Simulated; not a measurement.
Timings for AuAg2: PBE, CCSD(T) and more

AuAg2 has 3 atoms, and is taken here with a charge of +1 and with spin multiplicity 1. A run at the CCSD(T)/def2-TZVP level (120 basis functions) finished in 16 s, on 4 threads of an Arm Neoverse V1, building on an earlier run. Every run below took under a minute.

Neighbour distances: Au–Ag 2.69 Å, Ag–Ag 2.60 Å. Single points, computed with an electronic-structure code. Settings: def2-TZVP (120 functions); core potential. Each one ran with 4 threads of an Arm Neoverse V1.

Method     Energy (hartree)  Correlation energy (hartree)  HOMO–LUMO gap (eV)  Wall time  Notes
PBE-D4     −429.59518        –                             2.63                1.3 s      no search from other starts; started from an earlier run
r²SCAN-D4  −429.68127        –                             2.95                2.9 s      no search from other starts; started from an earlier run
PBE0-D4    −429.51427        –                             4.37                1.5 s
CCSD(T)    −428.16699        −1.29374                      –                   16 s       no frozen orbitals; no search from other starts; started from an earlier run

No ratio to PBE-D4 is drawn for r²SCAN-D4, PBE0-D4 or CCSD(T), because of different settings or a start from an earlier run.

The CCSD(T) run was launched with:
    dft run in.yaml --threads 4 --pin off --events-out ev --progress --plain --max-ram 3916MiB

Each time is the wall time of a single run on a host shared with other jobs, which makes it rough. The times of the program are those of a development build of December 2026. Unless noted, its times include a search for a lower state from other starts. The results hold for the settings shown, and need not be converged.
